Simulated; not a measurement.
# Ga4SbN3 at 2 levels of theory: results, times and hardware

The system is a crystal of composition Ga4SbN3. A run at the r²SCAN level (8 atoms, 12×12×2 k mesh) needed 26 s, on 2 threads of an AMD EPYC 7R13 (Zen 3). Every run below took under five minutes.

Cell: 8 atoms, space group P3m1, edges of 3.167, 3.167 and 14.400 Å, angles of 90°, 90° and 120°, 15.63 Å³ per atom. Single points with forces, stress and bands on a path, run with an electronic-structure code. Settings: a 12×12×2 k mesh; no spin polarisation. Hardware for each run: 2 threads of an AMD EPYC 7R13 (Zen 3).

| Method | Basis | Gap (eV) | Pressure (GPa) | Largest force (eV/Å) | Wall time |
| --- | --- | --- | --- | --- | --- |
| PBE | PAW, 420 eV | none | 4.0 | 0.337 | 19 s |
| r²SCAN | PAW, 500 eV | none | 0.0 | 0.001 | 26 s |

No ratio is drawn from the two times, since the runs differ in settings.

Starting cell: 8 atoms, space group P3m1, edges of 3.204, 3.204 and 14.486 Å, angles of 90°, 90° and 120°, 16.10 Å³ per atom. Relaxation of cell and atoms, computed with an electronic-structure code. Settings: plane waves to 500 eV with PAW; a 12×12×2 k mesh; no spin polarisation. r²SCAN took 1.7 min on 2 threads of an AMD EPYC 7R13 (Zen 3). Result: relaxed volume 15.63 Å³/atom, no gap.

The r²SCAN (single point) run was launched with `dft run input.yaml --threads 2 --pin off --max-ram 29491MiB --backend cpu --events-out ev --progress --plain --runs-dir out`.

Times are wall-clock times, each measured once on a shared host, where other jobs can slow it. The program was a development build of December 2026, and later builds may differ in speed. The results hold for the settings shown, and need not be converged.
